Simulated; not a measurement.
# CrAl47O72 at 2 levels of theory: results, times and hardware

The system is a supercell of composition CrAl47O72 with a charge of −1 per cell. A run at the HSE06 level (120 atoms, 1×1×1 shifted k mesh) took 45 s, on one NVIDIA GB200 GPU and 8 threads of an Arm Neoverse V2. Every run below took under a minute.

Cell: 120 atoms, edges of 9.548, 9.548 and 13.014 Å, angles of 90°, 90° and 120°, 8.56 Å³ per atom. Single point with forces, populations and analysis of states, run with an electronic-structure code. Settings: plane waves to 420 eV with PAW; a 1×1×1 shifted k mesh; no spin polarisation; symmetry off. HSE06 took 45 s on one NVIDIA GB200 GPU and 8 threads of an Arm Neoverse V2. Result: gap 2.78 eV, largest force 0.365 eV/Å.

Starting cell: 120 atoms, edges of 9.548, 9.548 and 13.014 Å, angles of 90°, 90° and 120°, 8.56 Å³ per atom. Its atoms' positions may differ from those above. Relaxation of the atoms, computed with an electronic-structure code. Further output: populations. Settings: plane waves to 420 eV with PAW; a 1×1×1 shifted k mesh; spin-polarised; symmetry off. PBEsol took 13 s on one NVIDIA GB200 GPU and 8 threads of an Arm Neoverse V2. Result: gap 0.29 eV, net moment 2.00 μB.

The HSE06 run was launched with `dft run in.yaml --threads 8 --pin off --max-ram 118750MiB --runs-dir r --events-out ev --progress --plain --backend cuda --devices 0, --max-vram 170GiB`.

Each time is the wall time of a single run on a shared host, where other jobs can slow it. Other jobs may have used the GPU too. The program was a development build of December 2026, and later builds may differ in speed. With spin, its times can include a search for a lower state. Gaps lie between the cell's highest filled and lowest empty level on the k mesh. The 1×1×1 mesh is coarse, and a denser one would cost more. The results hold for the settings shown, and need not be converged.
